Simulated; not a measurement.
How long does CCSD(T) take for Si2H3O?

Si2H3O has 6 atoms, and is taken here with a charge of −1 and with spin multiplicity 1. A run at the CCSD(T)/def2-TZVPPD level (187 basis functions) needed 11 s, on 2 threads of an AMD EPYC 9R45 (Zen 5). Every run below took under a minute.

Neighbour distances: Si–Si 2.38 Å, Si–O 1.93 Å, Si–H 1.54 Å, O–H 0.96 Å. Single points, run with an electronic-structure code. Settings: def2-TZVPPD (187 functions). Each one ran with 2 threads of an AMD EPYC 9R45 (Zen 5).

Method     Energy (hartree)  Correlation energy (hartree)  HOMO–LUMO gap (eV)  Wall time  Notes
PBE-D4     −655.68885        –                             –                   0.70 s
r²SCAN-D4  −655.96361        –                             –                   1.4 s
B3LYP-D4   −656.10964        –                             –                   1.1 s
PBE0-D4    −655.73452        –                             3.50                1.0 s
ωB97M-V    −655.98950        –                             –                   3.1 s
CCSD(T)    −655.03294        −0.55270                      –                   11 s       11 frozen orbitals

With matching settings and hardware, ωB97M-V took about 2.3 times as long as r²SCAN-D4, and CCSD(T) about 7.8 times.

The CCSD(T) run was launched with:
    dft run in.yaml --threads 2 --pin off --events-out ev --progress --plain --max-ram 4352MiB

Times are wall-clock times, each measured once on a host shared with other jobs, which makes it rough. The times of the program are those of a development build of December 2026. Unless noted, its times include a search for a lower state from other starts. Results belong to these settings; their convergence is not shown here.
